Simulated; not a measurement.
# Timings for C5H6BrFO: r²SCAN, CCSD(T) and more

C5H6BrFO (SMILES CC1=COCC1(F)Br) has 14 atoms, and is taken here as neutral and with spin multiplicity 1. A run at the CCSD(T)/def2-SVP level (160 basis functions) took 97 s, on 4 threads of an Arm Neoverse V1. Every run below took under five minutes.

Neighbour distances include: C–Br 2.03 Å, C–F 1.36 Å, C–O 1.35 to 1.43 Å, C–C 1.35 to 1.53 Å. Single points, run with an electronic-structure code. Hardware for each run: 4 threads of an Arm Neoverse V1.
- MP2 (def2-TZVPP, 349 functions; 16 frozen orbitals): 16 s; energy −2941.23405 hartree, correlation energy −1.57238 hartree
- CCSD(T) (def2-SVP, 160 functions; 16 frozen orbitals): 97 s; energy −2940.27098 hartree, correlation energy −1.35538 hartree

No cost ratio is given, since the runs differ in settings.

Another geometry was used too. Neighbour distances include: C–Br 2.00 Å, C–F 1.36 Å, C–O 1.36 to 1.42 Å, C–C 1.33 to 1.53 Å. Single point, computed with an electronic-structure code. Settings: def2-SVP (160 functions); no search from other starts. r²SCAN-D4 took 3.6 s on 4 threads of an Arm Neoverse V1. Result: energy −2942.55183 hartree.

The CCSD(T)/def2-SVP run was launched with `dft run input.yaml --threads 4 --pin off --max-ram 7830MiB --events-out events.jsonl --progress --plain --runs-dir runs`.

Each time is the wall time of a single run on a host shared with other jobs, which makes it rough. The times of the program are those of a development build of December 2026. Unless noted, its times include a search for a lower state from other starts. Results belong to these settings; their convergence is not shown here.
